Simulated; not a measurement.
# AsS2: results and run times by method

AsS2 has 3 atoms, and is taken here with a charge of +1 and with spin multiplicity 1. A run at the CCSD(T)/def2-TZVPP level (132 basis functions) took 3.2 s, on 4 threads of an Arm Neoverse V1, building on an earlier run.

Neighbour distances: As–S 1.95 Å. Single points, computed with an electronic-structure code. Settings: no search from other starts; started from an earlier run. Each one ran with 4 threads of an Arm Neoverse V1.
- BLYP-D4 (def2-TZVP, 122 functions): 0.70 s; energy −3032.04460 hartree, HOMO–LUMO gap 3.13 eV
- PBE-D4 (def2-TZVP, 122 functions; also forces): 0.80 s; energy −3031.31228 hartree, HOMO–LUMO gap 3.21 eV
- r²SCAN-D4 (def2-TZVP, 122 functions): 1.8 s; energy −3031.90931 hartree, HOMO–LUMO gap 3.60 eV
- PBE0-D4 (def2-TZVP, 122 functions): 1.2 s; energy −3031.41975 hartree, HOMO–LUMO gap 5.20 eV
- r²SCANh-D4 (def2-TZVP, 122 functions): 1.9 s; energy −3031.89431 hartree, HOMO–LUMO gap 4.33 eV
- CCSD(T) (def2-TZVPP, 132 functions; 19 frozen orbitals): 3.2 s; energy −3029.61090 hartree, correlation energy −0.64138 hartree

No ratio to PBE-D4/def2-TZVP is drawn for the higher levels, since the runs differ in settings.

The CCSD(T)/def2-TZVPP run was launched with `dft run in.yaml --threads 4 --pin off --events-out ev --progress --plain --max-ram 3916MiB`.

Times are wall-clock times, each measured once on a host shared with other jobs, which makes it rough. The program was a development build of December 2026, and later builds may differ in speed. Results belong to these settings; their convergence is not shown here.
